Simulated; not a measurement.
# C2H9BSe at 3 levels of theory: results, times and hardware

C2H9BSe has 13 atoms, and is taken here with a charge of −1 and with spin multiplicity 2. A run at the PBE0-D4/def2-TZVPD level (249 basis functions) needed 22 s, on 4 threads of an Arm Neoverse V2, building on an earlier run. Every run below took under a minute.

Neighbour distances: C–Se 1.93 Å, B–Se 2.07 Å, C–H 1.10 Å, B–H 1.22 Å. Single points, computed with an electronic-structure code. Settings: def2-TZVPD (249 functions); unrestricted; no search from other starts; started from an earlier run. Each one ran with 4 threads of an Arm Neoverse V2.

| Method | Energy (hartree) | Wall time |
| --- | --- | --- |
| PBE-D4 | −2507.51446 | 16 s |
| r²SCAN-D4 | −2507.94654 | 36 s |
| PBE0-D4 | −2507.61367 | 22 s |

No ratio to PBE-D4 is drawn for r²SCAN-D4 or PBE0-D4, because of a start from an earlier run. The highest filled level lies above zero in at least one run, where the extra charge is then held only by the finite basis.

The PBE0-D4 run was launched with `dft run in.yaml --threads 4 --pin off --events-out ev --progress --plain --max-ram 3916MiB`.

Times are wall-clock times, each measured once on a host shared with other jobs, which makes it rough. The times of the program are those of a development build of December 2026. Results belong to these settings; their convergence is not shown here.
